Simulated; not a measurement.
# How long does r²SCAN take for PdNi3C?

The system is a crystal of composition PdNi3C. A run at the r²SCAN level (5 atoms, 10×10×10 k mesh) finished in 18 s, on 1 thread of an Arm Neoverse V2.

Cell: 5 atoms, space group Pm-3m, edges of 3.805 Å, angles of 90°, 11.01 Å³ per atom. Single points with forces and stress, run with an electronic-structure code. Settings: a 10×10×10 k mesh. Each one ran with 1 thread of an Arm Neoverse V2.

| Method | Basis | Gap (eV) | Pressure (GPa) | Wall time | Notes |
| --- | --- | --- | --- | --- | --- |
| PBE | PAW, 420 eV | none | 0.0 | 35 s | spin-polarised; also populations |
| r²SCAN | PAW, 500 eV | none | −6.0 | 18 s | no spin polarisation |

No cost ratio is given, since the runs differ in settings.

The r²SCAN run was launched with `dft run input.yaml --threads 1 --pin off --max-ram 2560MiB --backend cpu --events-out ev --progress --plain --runs-dir out`.

Each time is the wall time of a single run on a host shared with other jobs, which makes it rough. The program was a development build of December 2026, and later builds may differ in speed. Some runs may not have reached the lowest state. Results belong to these settings; their convergence is not shown here.
